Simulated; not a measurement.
BSiH2OF: results and run times by method

BSiH2OF has 6 atoms, and is taken here as neutral and with spin multiplicity 1. A run at the r²SCAN-D4/def2-SVP level (70 basis functions) finished in 0.76 s, on 1 thread of an Intel Xeon 6975P-C (Granite Rapids). Every run below took under ten seconds.

Neighbour distances: Si–O 1.52 Å, B–F 1.39 Å, B–O 1.54 Å, B–H 1.19 Å. Single points, computed with an electronic-structure code. Hardware for each run: 1 thread of an Intel Xeon 6975P-C (Granite Rapids).

Method     Basis                    Energy (hartree)  HOMO–LUMO gap (eV)  Wall time  Notes
r²SCAN-D4  def2-SVP (70 functions)  −490.27540        1.96                0.76 s     no search from other starts
HF         STO-3G (26 functions)    −483.06086        –                   0.10 s

No cost ratio is given, since the runs differ in settings.

The r²SCAN-D4/def2-SVP run was launched with:
    dft run input.yaml --threads 1 --pin off --max-ram 2610MiB --events-out events.jsonl --progress --plain --runs-dir runs

Times are wall-clock times, each measured once on a host shared with other jobs, which makes it rough. The program was a development build of December 2026, and later builds may differ in speed. Unless noted, its times include a search for a lower state from other starts. The results hold for the settings shown, and need not be converged.
